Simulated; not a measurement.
# What PBE and HSE06 cost for CaSi47C48

The system is a supercell of composition CaSi47C48 with a charge of −1 per cell. A run at the HSE06 level (96 atoms, 1×1×1 shifted k mesh) took 2.4 min, on 8 threads of an AMD EPYC 9R45 (Zen 5), building on an earlier run.

Cell: 96 atoms, edges of 10.718, 10.718 and 10.129 Å, angles of 90°, 90° and 120°, 10.50 Å³ per atom. Single points with forces, run with an electronic-structure code. Settings: spin-polarised; total moment held. Each one ran with 8 threads of an AMD EPYC 9R45 (Zen 5).

| Method | Basis | k mesh | Gap (eV) | Largest force (eV/Å) | Net moment (μB) | Wall time | Notes |
| --- | --- | --- | --- | --- | --- | --- | --- |
| PBE | PAW (an earlier set), 420 eV | 2×2×2 shifted | 0.16 | 0.107 | 1.00 | 35 s | started from an earlier run; also populations, field gradients and analysis of states |
| r²SCAN | PAW (an earlier set), 500 eV | 1×1×1 shifted | 0.50 | 0.258 | 1.00 | 19 s |  |
| HSE06 | PAW (an earlier set), 420 eV | 1×1×1 shifted | – | 0.446 | – | 2.4 min | started from an earlier run; also populations, field gradients and analysis of states |

No ratio to PBE is drawn for r²SCAN or HSE06, since the runs differ in settings. At one k point in this cell, the results of HSE06 may be off.

The HSE06 run was launched with `dft run input.yaml --threads 8 --pin off --max-ram 19783MiB --backend cpu --events-out ev --progress --plain --runs-dir out`.

Each time is the wall time of a single run on a host shared with other jobs, which makes it rough. The program was a development build of December 2026, and later builds may differ in speed. With spin, its times can include a search for a lower state. Gaps lie between the cell's highest filled and lowest empty level on the k mesh. The results hold for the settings shown, and need not be converged.
